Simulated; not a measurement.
CH6MgO2Si at 11 levels of theory: results, times and hardware

CH6MgO2Si (SMILES C[O][Mg][O][SiH3]) has 11 atoms, and is taken here as neutral and with spin multiplicity 1. A run at the CCSD(T)/def2-TZVPP level (251 basis functions) took 4.0 min, on 4 threads of an Arm Neoverse V1. Every run below took under five minutes.

Neighbour distances include: Si–O 1.61 Å, Mg–O 1.75 to 1.79 Å, C–O 1.38 Å, Si–H 1.49 Å. Single points, computed with an electronic-structure code. Each run used 4 threads of an Arm Neoverse V1.

Method      Basis                       Energy (hartree)  Correlation energy (hartree)  HOMO–LUMO gap (eV)  Dipole (D)  Wall time  Notes
BLYP-D4     def2-TZVPP (251 functions)  −681.91045        –                             3.69                –           2.1 s
revPBE-D4   def2-TZVPP (251 functions)  −681.78357        –                             3.81                –           2.1 s
B97M-V      def2-TZVPP (251 functions)  −681.77487        –                             4.16                –           9.5 s
r²SCAN-D4   def2-TZVPP (251 functions)  −681.79067        –                             4.54                1.64        4.9 s      also forces
HSE06-D4    def2-TZVPP (251 functions)  −681.47862        –                             5.24                –           3.2 s
PBE0-D4     def2-TZVPP (251 functions)  −681.50077        –                             6.00                –           2.9 s
r²SCAN0-D4  def2-TZVPP (251 functions)  −681.75546        –                             6.52                –           4.9 s
PBE-QIDH    def2-TZVPP (251 functions)  −681.35775        –                             –                   –           5.5 s      9 frozen orbitals
MP2         def2-QZVPP (484 functions)  −680.95635        −1.07757                      –                   –           22 s       9 frozen orbitals
RPA@PBE     def2-TZVPP (251 functions)  −681.35900        −1.56855                      –                   –           7.5 s      9 frozen orbitals
CCSD(T)     def2-TZVPP (251 functions)  −680.89406        −1.04485                      –                   –           4.0 min    9 frozen orbitals

On like hardware and at like settings, PBE-QIDH/def2-TZVPP took about 2.6 times as long as BLYP-D4/def2-TZVPP, RPA@PBE/def2-TZVPP about 3.6 times and CCSD(T)/def2-TZVPP about 110 times. No ratio to BLYP-D4/def2-TZVPP is drawn for r²SCAN-D4/def2-TZVPP or MP2/def2-QZVPP, since the runs differ in settings.

The CCSD(T)/def2-TZVPP run was launched with:
    dft run in.yaml --threads 4 --pin off --events-out ev --progress --plain --max-ram 10444MiB

Times are wall-clock times, each measured once on a shared host, where other jobs can slow it. The program was a development build of December 2026, and later builds may differ in speed. Unless noted, its times include a search for a lower state from other starts. The results hold for the settings shown, and need not be converged.
